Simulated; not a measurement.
# C3H4Cl2 at 2 levels of theory: results, times and hardware

C3H4Cl2 (SMILES ClC1CC1Cl) has 9 atoms, and is taken here as neutral and with spin multiplicity 3, which need not be its ground state. A run at the PBE0/def2-TZVPD level (239 basis functions) needed 2.4 min, on 2 threads of an Intel Xeon at 2.5 GHz (Skylake/Cascade Lake). Every run below took under five minutes.

Neighbour distances: C–Cl 1.77 Å, C–C 1.50 to 1.51 Å, C–H 1.09 Å. Single point, run with an electronic-structure code. Settings: def2-TZVPD (239 functions); unrestricted. PBE0 took 2.4 min on 2 threads of an Intel Xeon at 2.5 GHz (Skylake/Cascade Lake). Result: energy −1036.51083 hartree.

Another geometry was used too. Neighbour distances: C–Cl 1.75 Å, C–C 1.49 to 1.50 Å, C–H 1.08 Å. Single point, run with an electronic-structure code. Settings: def2-SVP (98 functions); unrestricted; no search from other starts. r²SCAN-D4 took 3.9 s on 2 threads of an Intel Xeon at 2.5 GHz (Skylake/Cascade Lake). Result: energy −1036.37074 hartree.

The PBE0/def2-TZVPD run was launched with `dft run input.yaml --threads 2 --pin off --max-ram 5220MiB --events-out events.jsonl --progress --plain --runs-dir runs`.

Times are wall-clock times, each measured once on a shared host, where other jobs can slow it. The program was a development build of December 2026, and later builds may differ in speed. Unless noted, its times include a search for a lower state from other starts. The results hold for the settings shown, and need not be converged.
